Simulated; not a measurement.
# The cost of calculations on C4H6Na

C4H6Na has 11 atoms, and is taken here as neutral and with spin multiplicity 2. A run at the r²SCAN-D4/def2-SVP level (101 basis functions) took 4.5 s, on 2 threads of an Arm Neoverse V1. Every run below took under ten seconds.

Neighbour distances: Na–C 2.53 to 2.89 Å, C–C 1.35 to 1.51 Å, C–H 1.08 to 1.11 Å. Single points, run with an electronic-structure code. Settings: unrestricted. Hardware for each run: 2 threads of an Arm Neoverse V1.
- r²SCAN-D4 (def2-SVP, 101 functions; no search from other starts): 4.5 s; energy −317.93306 hartree
- HF (STO-3G, 35 functions): 0.18 s; energy −312.78367 hartree

No cost ratio is given, since the runs differ in settings.

The r²SCAN-D4/def2-SVP run was launched with `dft run input.yaml --threads 2 --pin off --max-ram 4350MiB --events-out events.jsonl --progress --plain --runs-dir runs`.

Each time is the wall time of a single run on a shared host, where other jobs can slow it. The program was a development build of December 2026, and later builds may differ in speed. Unless noted, its times include a search for a lower state from other starts. Results belong to these settings; their convergence is not shown here.
